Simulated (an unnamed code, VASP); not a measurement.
# How long does r²SCAN take for PtTl2Br4?

The system is a crystal of composition PtTl2Br4. A relaxation of cell and atoms at the r²SCAN+rVV10 level (7 atoms, 6×6×6 k mesh) finished in 2.4 min in the unnamed code, on 4 threads of an Arm Neoverse N1.

Starting cell: 7 atoms, space group I4/mmm, edges of 8.616 Å, angles of 144.7°, 144.7° and 50.8°, 30.32 Å³ per atom. Relaxation of cell and atoms, computed with the unnamed code. Further output: fields on a grid. Settings: plane waves to 500 eV with PAW; a 6×6×6 k mesh; no spin polarisation. r²SCAN+rVV10 took 2.4 min on 4 threads of an Arm Neoverse N1. Result: relaxed volume 30.80 Å³/atom, no gap.

The cell is the same as at the start above. Single point with forces and stress, run with VASP 6.6.1. Settings: plane waves to 500 eV with PAW (Br, Pt, Tl_d); a 6×6×6 k mesh; no spin polarisation; PBEsol. Result: no gap, pressure 0.0 GPa, largest force 0.008 eV/Å.

The r²SCAN+rVV10 run was launched with `dft run input.yaml --threads 4 --pin off --max-ram 4608MiB --backend cpu --events-out ev --progress --plain --runs-dir out`.

Times are wall-clock times, each measured once on a shared host, where other jobs can slow it. The unnamed code was a development build of December 2026, and later builds may differ in speed. The results hold for the settings shown, and need not be converged.
